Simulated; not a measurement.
# How long does CCSD(T) take for ZnBSiH4?

ZnBSiH4 has 7 atoms, and is taken here with a charge of +1 and with spin multiplicity 1. A run at the CCSD(T)/def2-TZVPP level (193 basis functions) took 53 s, on 2 threads of an Arm Neoverse V2. Every run below took under a minute.

Neighbour distances include: Zn–Si 2.76 Å, Zn–B 2.24 Å, B–Si 1.89 Å, Zn–H 1.52 Å. Single points, computed with an electronic-structure code. Settings: def2-TZVPP (193 functions). Each one ran with 2 threads of an Arm Neoverse V2.
- PBE-D4: 2.6 s; energy −2095.36672 hartree
- r²SCAN-D4: 6.0 s; energy −2095.76150 hartree
- B3LYP-D4: 3.3 s; energy −2095.90854 hartree
- PBE0-D4: 3.6 s; energy −2095.41674 hartree, HOMO–LUMO gap 5.38 eV
- ωB97M-V: 12 s; energy −2095.68420 hartree
- CCSD(T) (15 frozen orbitals): 53 s; energy −2094.17692 hartree, correlation energy −0.74340 hartree

On like hardware and at like settings, r²SCAN-D4 took about 2.3 times as long as PBE-D4, ωB97M-V about 4.4 times and CCSD(T) about 20 times.

The CCSD(T) run was launched with `dft run in.yaml --threads 2 --pin off --events-out ev --progress --plain --max-ram 4352MiB`.

Each time is the wall time of a single run on a host shared with other jobs, which makes it rough. The program was a development build of December 2026, and later builds may differ in speed. Unless noted, its times include a search for a lower state from other starts. Results belong to these settings; their convergence is not shown here.
